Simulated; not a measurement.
# How long does r²SCAN take for RbSrCl3?

The system is a crystal of composition RbSrCl3. A run at the r²SCAN level (20 atoms, 4×3×4 k mesh) took 4.0 min, on 1 thread of an Arm Neoverse V2.

Cell: 20 atoms, space group P2_1/m, edges of 7.850, 11.223 and 7.919 Å, angles of 90°, 90.5° and 90°, 34.88 Å³ per atom. Single points with forces, stress, populations and field gradients, computed with an electronic-structure code. Settings: a 4×3×4 k mesh; no spin polarisation. Each run used 1 thread of an Arm Neoverse V2.

| Method | Basis | Gap (eV) | Pressure (GPa) | Largest force (eV/Å) | Wall time | Notes |
| --- | --- | --- | --- | --- | --- | --- |
| PBE | PAW, 420 eV | 5.13 | 0.1 | 0.080 | 2.3 min | also fields on a grid |
| r²SCAN | PAW, 500 eV | 5.80 | −0.5 | 0.092 | 4.0 min |  |

No cost ratio is given, since the runs differ in settings.

The r²SCAN run was launched with `dft run input.yaml --threads 1 --pin off --max-ram 2560MiB --backend cpu --events-out ev --progress --plain --runs-dir out`.

Times are wall-clock times, each measured once on a shared host, where other jobs can slow it. The program was a development build of December 2026, and later builds may differ in speed. Gaps are read on the k mesh, which can miss the band edges. The results hold for the settings shown, and need not be converged.
